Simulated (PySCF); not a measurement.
# C6H13AlO3: results and run times by method

C6H13AlO3 (SMILES CC(=O)OC1CCC[O+]1[AlH3-]) has 23 atoms, and is taken here as neutral and with spin multiplicity 1. An NMR calculation at the PBE0/pcSseg-1 level (242 basis functions) took 57 s in PySCF, on 1 thread of an Arm Neoverse V2. Every run below took under a minute.

Neighbour distances include: Al–O 2.00 Å, C–O 1.20 to 1.45 Å, C–C 1.49 to 1.53 Å, Al–H 1.60 to 1.61 Å. NMR calculations, run with PySCF 2.14.0 (with in-house routines). Settings: pcSseg-1 (242 functions); density fitting. Each run used 1 thread of an Arm Neoverse V2.

| Method | Mean C shielding (ppm) | Mean H shielding (ppm) | HOMO–LUMO gap (eV) | Wall time | Notes |
| --- | --- | --- | --- | --- | --- |
| PBE0 | 112.3 | 28.04 | 7.88 | 57 s | continuum solvent, water |
| WP04 | 98.7 | 28.63 | 5.85 | 55 s |  |

No ratio is drawn from the two times, since the runs differ in settings.

Times are wall-clock times, each measured once on a shared host, where other jobs can slow it. The results hold for the settings shown, and need not be converged.
